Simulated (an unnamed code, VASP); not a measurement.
# NaI: results and run times by method

The system is a crystal of composition NaI. A run at the G₀W₀+BSE@PBE level (2 atoms, 4×4×4 k mesh) needed 3.1 min in VASP, with 1 MPI rank on an Intel Xeon 6975P-C (Granite Rapids).

Cell: 2 atoms, space group Fm-3m, edges of 4.577 Å, angles of 60°, 33.90 Å³ per atom. Single points, computed with VASP 6.6.1. Settings: no spin polarisation.

| Method | Basis | k mesh | Gap (eV) | Lowest direct exciton (eV) | Pressure (GPa) | Correlation energy (eV/atom) | Wall time | Hardware | Notes |
| --- | --- | --- | --- | --- | --- | --- | --- | --- | --- |
| PBE | PAW (I, Na_pv), 520 eV | 7×7×7 | 3.64 | – | 0.4 | – | 40 s | 1 MPI rank, Intel Xeon 6975P-C (Granite Rapids) | also bands on a path |
| rSCAN | PAW (I, Na_pv), 520 eV | 7×7×7 | 4.34 | – | −0.2 | – | 3.5 min | 1 MPI rank, Intel Xeon 6975P-C (Granite Rapids) | also bands on a path |
| r²SCAN | PAW (I, Na_pv), 520 eV | 7×7×7 | 4.44 | – | −0.3 | – | 2.5 min | 1 MPI rank, Intel Xeon 6975P-C (Granite Rapids) | also bands on a path |
| B3LYP | PAW (I, Na_pv), 400 eV | 4×4×4 | 5.08 | – | 0.8 | – | 3.5 min | 1 MPI rank, Intel Xeon Platinum 8375C (Ice Lake) |  |
| HSE06 | PAW (I, Na_pv), 520 eV | 5×5×5 | 4.65 | – | 0.1 | – | 10 min | 1 × NVIDIA H100 + 1 MPI rank, AMD EPYC 7R13 (Zen 3) |  |
| HSE06 | PAW (I, Na_pv), 520 eV | 6×6×6 | 4.65 | – | 0.1 | – | 76 min | 1 MPI rank, Intel Xeon Platinum 8259CL (Cascade Lake) | also fields on a grid |
| PBE0 | PAW (I, Na_pv), 400 eV | 4×4×4 | 5.35 | – | 0.0 | – | 2.5 min | 1 MPI rank, Intel Xeon Platinum 8488C (Sapphire Rapids) |  |
| RPA@PBE | PAW (I_GW, Na_sv_GW), 400 eV | 3×3×3 | – | – | – | −8.757 | 11 min | 1 MPI rank, AMD EPYC 7R13 (Zen 3) | response to 200 eV, extrapolated; PRECFOCK = Fast |
| G₀W₀@PBE | PAW (I_GW, Na_sv_GW), 500 eV | 3×3×3 | 5.74 | – | – | – | 6.9 min | 1 MPI rank, AMD EPYC (Zen 4) | 431 bands; screening to 200 eV; PRECFOCK = Fast |
| G₀W₀@SCAN | PAW (I_GW, Na_sv_GW), 450 eV | 4×4×4 | 6.03 | – | – | – | 81 s | 4 MPI ranks, AMD EPYC 9R45 (Zen 5) | 236 bands; screening to 130 eV; PRECFOCK = Fast |
| QSGW₀@PBE | PAW (I_GW, Na_sv_GW), 500 eV | 3×3×3 | 6.07 | – | – | – | 4.7 min | 1 MPI rank, AMD EPYC 9R45 (Zen 5) | 98 bands; screening to 100 eV; 4 iterations; PRECFOCK = Fast |
| G₀W₀+BSE@PBE | PAW (I_GW, Na_sv_GW), 450 eV | 4×4×4 | 5.70 | 4.85 | – | – | 3.1 min | 1 MPI rank, Intel Xeon 6975P-C (Granite Rapids) | 236 bands; screening to 100 eV; BSE over 4 filled and 4 empty bands; PRECFOCK = Fast in GW |

No ratio to PBE is drawn for the higher levels, because of different hardware or settings or possibly different loads on the hosts. The gap is 0.80 eV wider with r²SCAN than with PBE. The 5.74 eV of G₀W₀@PBE is a quasiparticle gap; its starting point has 3.63 eV. The exciton of G₀W₀+BSE@PBE is to be compared with that run's direct quasiparticle gap of 5.70 eV. The times of B3LYP, HSE06 (GPU) and HSE06 (CPU) include a first step with PBE, which took 6.8 s, 15 s and 17 s. Of the 3.1 min for G₀W₀+BSE@PBE, the GW step itself took 2.4 min and the BSE step took 11 s.

Another cell: 2 atoms, space group Fm-3m, edges of 4.567 Å, angles of 60°, 33.69 Å³ per atom. Single points, run with the unnamed code. Settings: no spin polarisation.

| Method | Basis | k mesh | Gap (eV) | Pressure (GPa) | Correlation energy (eV/atom) | Hardware | Notes |
| --- | --- | --- | --- | --- | --- | --- | --- |
| PBE | PAW, 420 eV | 6×6×6 | 3.66 | 0.5 | – | 2 threads, Arm Neoverse V1 | also forces and stress |
| r²SCAN | PAW, 500 eV | 6×6×6 | 4.45 | 0.0 | – | 2 threads, Arm Neoverse V2 | also forces and stress |
| HF | PAW, 420 eV | 6×6×6 | 10.85 | 2.2 | – | 2 threads, Arm Neoverse V2 | also forces, stress and bands on a path |
| HSE06 | PAW, 420 eV | 6×6×6 | 4.69 | 0.2 | – | 2 threads, Arm Neoverse V2 | also forces, stress and bands on a path |
| RPA@PBE | norm-conserving potentials, 1197 eV | 4×4×4 | – | – | −9.586 | 1 × NVIDIA H100 + 2 threads, AMD EPYC 7R13 (Zen 3) | response to 254 eV, extrapolated |
| G₀W₀@PBE | PAW, 420 eV | 6×6×6 | 5.70 | – | – | 1 × NVIDIA H100 + 2 threads, AMD EPYC 7R13 (Zen 3) | 917 empty bands; screening to 300 eV; contour deformation |

At the same numerical settings on the same kind of machine, HSE06 took about as long as HF. No ratio to HF is drawn for RPA@PBE or G₀W₀@PBE, since the runs differ in hardware and settings. The gap is 1.03 eV wider with HSE06 than with PBE. The 5.70 eV of G₀W₀@PBE is a quasiparticle gap; its starting point has 3.66 eV.

Starting cell: 2 atoms, space group Fm-3m, edges of 4.577 Å, angles of 60°, 33.90 Å³ per atom. Relaxations of cell and atoms, run with VASP 6.6.1. Settings: plane waves to 600 eV with PAW (I, Na_pv); no spin polarisation. Hardware for each run: 1 MPI rank on an Intel Xeon Platinum 8559C (Emerald Rapids).

| Method | k mesh | Relaxed volume (Å³/atom) | Gap (eV) | Wall time | Notes |
| --- | --- | --- | --- | --- | --- |
| PBEsol | 8×8×8 | 32.94 | 3.58 | 47 s |  |
| r²SCAN | 8×8×8 | 33.48 | 4.48 | 4.2 min |  |
| HSE06 | 4×4×4 | 34.20 | 4.65 | 4.6 min | PRECFOCK = Fast |

No ratio to PBEsol is drawn for r²SCAN or HSE06, because of different settings or possibly different numbers of steps. The cell relaxes to 33.48 Å³ per atom with r²SCAN, against 32.94 with PBEsol. The time of HSE06 includes a first step with PBE, which took 6.0 s.

Each step of the G₀W₀+BSE@PBE run was launched with `mpirun -np 1 vasp_std > vasp.out`.

Times are wall-clock times, each measured once on a host shared with other jobs, which makes it rough. Other jobs may have used the GPU too. Gaps are read on the k mesh, which can miss the band edges. Results belong to these settings; their convergence is not shown here.
